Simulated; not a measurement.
# C3H9BOSi at 2 levels of theory: results, times and hardware

C3H9BOSi (SMILES [SiH3][BH2-]C1=[O+]CC1) has 15 atoms, and is taken here as neutral and with spin multiplicity 1. A run at the CCSD(T)/def2-SVP level (133 basis functions) took 9.6 s, on 2 threads of an Intel Xeon 6975P-C (Granite Rapids). Every run below took under ten seconds.

Neighbour distances include: B–Si 2.07 Å, C–O 1.34 to 1.45 Å, C–C 1.51 to 1.53 Å, B–C 1.50 Å. Single points, computed with an electronic-structure code. Each run used 2 threads of an Intel Xeon 6975P-C (Granite Rapids).
- MP2 (def2-TZVPP, 323 functions; 10 frozen orbitals): 7.5 s; energy −508.30487 hartree, correlation energy −0.97984 hartree
- CCSD(T) (def2-SVP, 133 functions; 10 frozen orbitals): 9.6 s; energy −507.86776 hartree, correlation energy −0.89442 hartree

No cost ratio is given, since the runs differ in settings.

The CCSD(T)/def2-SVP run was launched with `dft run input.yaml --threads 2 --pin off --max-ram 5220MiB --events-out events.jsonl --progress --plain --runs-dir runs`.

Each time is the wall time of a single run on a shared host, where other jobs can slow it. The times of the program are those of a development build of December 2026. Unless noted, its times include a search for a lower state from other starts. The results hold for the settings shown, and need not be converged.
